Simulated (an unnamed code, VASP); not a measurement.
# What PBE and r²SCAN cost for NbCr3

The system is a crystal of composition NbCr3. A relaxation of cell and atoms at the r²SCAN+SOC level (4 atoms, 5×5×5 shifted k mesh) took 31 min in VASP, with 1 MPI rank on an AMD EPYC (Zen 3).

Starting cell: 4 atoms, space group Pm-3m, edges of 3.801 Å, angles of 90°, 13.73 Å³ per atom. Relaxation of cell and atoms, computed with VASP 6.6.1. Further output: populations. Settings: plane waves to 550 eV with PAW (Cr_pv, Nb_sv); a 5×5×5 shifted k mesh; noncollinear spin. r²SCAN+SOC took 31 min with 1 MPI rank on an AMD EPYC (Zen 3). Result: relaxed volume 13.47 Å³/atom.

The time of r²SCAN+SOC includes a first relaxation with PBE, which took 4.5 min.

Starting cell: 4 atoms, space group Pm-3m, edges of 3.803 Å, angles of 90°, 13.75 Å³ per atom. Relaxation of cell and atoms, computed with the unnamed code. Further output: populations. Settings: plane waves to 420 eV with PAW; a 12×12×12 k mesh; spin-polarised; PBE. Result: relaxed volume 13.70 Å³/atom, no gap, net moment 1.83 μB.

Each step of the r²SCAN+SOC run was launched with `mpirun -np 1 vasp_ncl > vasp.out`.

Times are wall-clock times, each measured once on a shared host, where other jobs can slow it. The results hold for the settings shown, and need not be converged.
